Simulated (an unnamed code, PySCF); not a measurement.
# What PBE0 cost for C2H10FNSi2

C2H10FNSi2 (SMILES CC(F)([SiH3])N[SiH3]) has 16 atoms, and is taken here as neutral and with spin multiplicity 1. An NMR calculation at the PBE0/pcSseg-1 level (166 basis functions) took 29 s in PySCF, on 1 thread of an Arm Neoverse V1.

Neighbour distances include: Si–N 1.75 Å, Si–C 1.93 Å, C–F 1.42 Å, C–N 1.41 Å. NMR calculation with field gradients and fields on a grid, run with PySCF 2.14.0 (with in-house routines). Settings: pcSseg-1 (166 functions); density fitting. PBE0 took 29 s on 1 thread of an Arm Neoverse V1. Result: mean C shielding 119.2 ppm, mean H shielding 28.03 ppm, HOMO–LUMO gap 7.86 eV.

Neighbour distances at the start include: Si–N 1.72 Å, Si–C 1.99 Å, C–F 1.34 Å, C–N 1.46 Å. Geometry optimisation, run with the unnamed code. Settings: def2-SVP (142 functions); B3LYP-D4 on 2 threads of an Intel Xeon 6975P-C (Granite Rapids). Result: energy −815.51890 hartree, dipole 1.25 D.

The B3LYP-D4/def2-SVP run was launched with `dft run input.yaml --threads 2 --pin off --max-ram 3072MiB --backend cpu --events-out ev --progress --plain --runs-dir out`.

Times are wall-clock times, each measured once on a shared host, where other jobs can slow it. The unnamed code was a development build of December 2026. The results hold for the settings shown, and need not be converged.
